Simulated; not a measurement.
# Timings for PbF4: PBE, CCSD(T) and more

PbF4 has 5 atoms, and is taken here as neutral and with spin multiplicity 1. A run at the CCSD(T)/def2-TZVPP level (174 basis functions) took 48 s, on 2 threads of an Arm Neoverse V2, building on an earlier run. Every run below took under a minute.

Neighbour distances: Pb–F 2.04 Å. Single points, computed with an electronic-structure code. Settings: no search from other starts; core potential; started from an earlier run. Hardware for each run: 2 threads of an Arm Neoverse V2.

| Method | Basis | Energy (hartree) | Correlation energy (hartree) | HOMO–LUMO gap (eV) | Wall time | Notes |
| --- | --- | --- | --- | --- | --- | --- |
| PBE-D4 | def2-TZVP (174 functions) | −592.11396 | – | 3.17 | 2.0 s |  |
| B97M-V | def2-TZVP (174 functions) | −592.30189 | – | 3.95 | 8.0 s |  |
| r²SCAN-D4 | def2-TZVP (174 functions) | −592.37117 | – | 3.69 | 3.9 s |  |
| B3LYP-D4 | def2-TZVP (174 functions) | −592.50615 | – | 5.38 | 2.8 s |  |
| BHLYP-D4 | def2-TZVP (174 functions) | −592.14789 | – | 8.70 | 2.9 s |  |
| PBE0-D4 | def2-TZVP (174 functions) | −592.04922 | – | 5.96 | 2.9 s |  |
| B2PLYP | def2-TZVP (174 functions) | −591.99923 | – | – | 5.5 s | 8 frozen orbitals |
| MP2 | def2-TZVP (174 functions) | −591.15386 | −1.42427 | – | 2.9 s | 8 frozen orbitals |
| RPA@PBE | def2-TZVP (174 functions) | −591.66216 | −2.04074 | – | 6.0 s | 8 frozen orbitals |
| CCSD(T) | def2-TZVPP (174 functions) | −591.16505 | −1.43545 | – | 48 s | 8 frozen orbitals |

No ratio to PBE-D4/def2-TZVP is drawn for the higher levels, because of different settings or a start from an earlier run.

The CCSD(T)/def2-TZVPP run was launched with `dft run in.yaml --threads 2 --pin off --events-out ev --progress --plain --max-ram 4352MiB`.

Times are wall-clock times, each measured once on a host shared with other jobs, which makes it rough. The program was a development build of December 2026, and later builds may differ in speed. Results belong to these settings; their convergence is not shown here.
